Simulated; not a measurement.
# The cost of calculations on CH4KN

CH4KN (SMILES N[CH2][K]) has 7 atoms, and is taken here as neutral and with spin multiplicity 1. A run at the CCSD(T)/def2-TZVPP level (151 basis functions) finished in 50 s, on 1 thread of an Arm Neoverse V1. Every run below took under a minute.

Neighbour distances: K–C 2.91 Å, C–N 1.47 Å, N–H 1.01 Å, C–H 1.10 Å. Single points, computed with an electronic-structure code. Each run used 1 thread of an Arm Neoverse V1.

| Method | Basis | Energy (hartree) | Wall time | Notes |
| --- | --- | --- | --- | --- |
| r²SCAN-D4 | def2-SVP (72 functions) | −694.87594 | 2.5 s | no search from other starts |
| HF | STO-3G (27 functions) | −686.46243 | 0.14 s |  |

No cost ratio is given, since the runs differ in settings.

Another geometry was used too. Neighbour distances: K–C 2.79 Å, C–N 1.48 Å, N–H 1.02 Å, C–H 1.10 Å. Single point, computed with an electronic-structure code. Settings: def2-TZVPP (151 functions). CCSD(T) (7 frozen orbitals) took 50 s on 1 thread of an Arm Neoverse V1. Result: energy −694.38143 hartree, correlation energy −0.62803 hartree.

The CCSD(T)/def2-TZVPP run was launched with `dft run input.yaml --threads 1 --pin off --max-ram 2610MiB --events-out events.jsonl --progress --plain --runs-dir runs`.

Each time is the wall time of a single run on a shared host, where other jobs can slow it. The program was a development build of December 2026, and later builds may differ in speed. Unless noted, its times include a search for a lower state from other starts. The results hold for the settings shown, and need not be converged.
